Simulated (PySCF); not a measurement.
C4H8Se at 3 levels of theory: results, times and hardware

C4H8Se (SMILES C=CCC[SeH]) has 13 atoms, and is taken here as neutral and with spin multiplicity 1. An NMR calculation at the PBE0/pcSseg-1 level (149 basis functions) needed 15 s in PySCF, on 1 thread of an Arm Neoverse V2.

Neighbour distances: C–Se 1.97 Å, C–C 1.32 to 1.52 Å, Se–H 1.45 Å, C–H 1.08 to 1.09 Å. NMR calculations with field gradients, computed with PySCF 2.14.0 (with in-house routines). Settings: density fitting. Each one ran with 1 thread of an Arm Neoverse V2.

Method   Basis                      Mean C shielding (ppm)  Mean H shielding (ppm)  HOMO–LUMO gap (eV)  Wall time  Notes
HCTH407  def2-SVPD (185 functions)  110.9                   28.28                   4.15                23 s       also a triplet excitation
PBE      def2-SVP (128 functions)   111.5                   28.34                   4.21                14 s       also a triplet excitation
PBE0     pcSseg-1 (149 functions)   100.3                   28.21                   6.36                15 s       also fields on a grid

No ratio to PBE/def2-SVP is drawn for PBE0/pcSseg-1, since the runs differ in settings.

Each time is the wall time of a single run on a shared host, where other jobs can slow it. The results hold for the settings shown, and need not be converged.
